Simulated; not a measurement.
# Timings for CH5ClFSbSn: PBE0 and B3LYP

CH5ClFSbSn (SMILES [F][Sb]([Cl])[CH2][SnH3]) has 10 atoms, and is taken here as neutral and with spin multiplicity 1. A geometry optimisation at the B3LYP/def2-SVP level (123 basis functions) needed 2.3 min, on 2 threads of an Intel Xeon Platinum 8488C (Sapphire Rapids). Every run below took under five minutes.

Neighbour distances at the start include: Sb–Cl 2.38 Å, Sb–F 1.97 Å, C–Sb 2.18 Å, Sn–C 2.18 Å. Geometry optimisations, computed with an electronic-structure code. Settings: def2-SVP (123 functions); core potential. Each run used 2 threads of an Intel Xeon Platinum 8488C (Sapphire Rapids).
- B3LYP: 2.3 min; energy −1055.64681 hartree, dipole 3.30 D
- PBE0: 2.8 min; energy −1055.19432 hartree, dipole 3.28 D

No ratio is drawn from the two times, because of possibly different numbers of steps.

The B3LYP run was launched with `dft run input.yaml --threads 2 --pin off --max-ram 3072MiB --backend cpu --events-out ev --progress --plain --runs-dir out`.

Each time is the wall time of a single run on a host shared with other jobs, which makes it rough. The times of the program are those of a development build of December 2026. Unless noted, its times include a search for a lower state from other starts. Results belong to these settings; their convergence is not shown here.
